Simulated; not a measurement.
# C3HFK at 2 levels of theory: results, times and hardware

C3HFK has 6 atoms, and is taken here as neutral and with spin multiplicity 2. A run at the r²SCAN-D4/def2-SVP level (85 basis functions) needed 2.9 s, on 2 threads of an Intel Xeon at 2.7 GHz. Every run below took under ten seconds.

Neighbour distances include: K–F 2.32 Å, K–C 2.50 to 3.47 Å, C–F 1.45 Å, C–C 1.37 to 1.48 Å. Single points, computed with an electronic-structure code. Settings: unrestricted. Hardware for each run: 2 threads of an Intel Xeon at 2.7 GHz.

| Method | Basis | Energy (hartree) | Wall time | Notes |
| --- | --- | --- | --- | --- |
| r²SCAN-D4 | def2-SVP (85 functions) | −814.14256 | 2.9 s | no search from other starts |
| HF | STO-3G (34 functions) | −803.71339 | 0.59 s |  |

No cost ratio is given, since the runs differ in settings.

The r²SCAN-D4/def2-SVP run was launched with `dft run input.yaml --threads 2 --pin off --max-ram 4350MiB --events-out events.jsonl --progress --plain --runs-dir runs`.

Each time is the wall time of a single run on a host shared with other jobs, which makes it rough. The program was a development build of December 2026, and later builds may differ in speed. Unless noted, its times include a search for a lower state from other starts. Results belong to these settings; their convergence is not shown here.
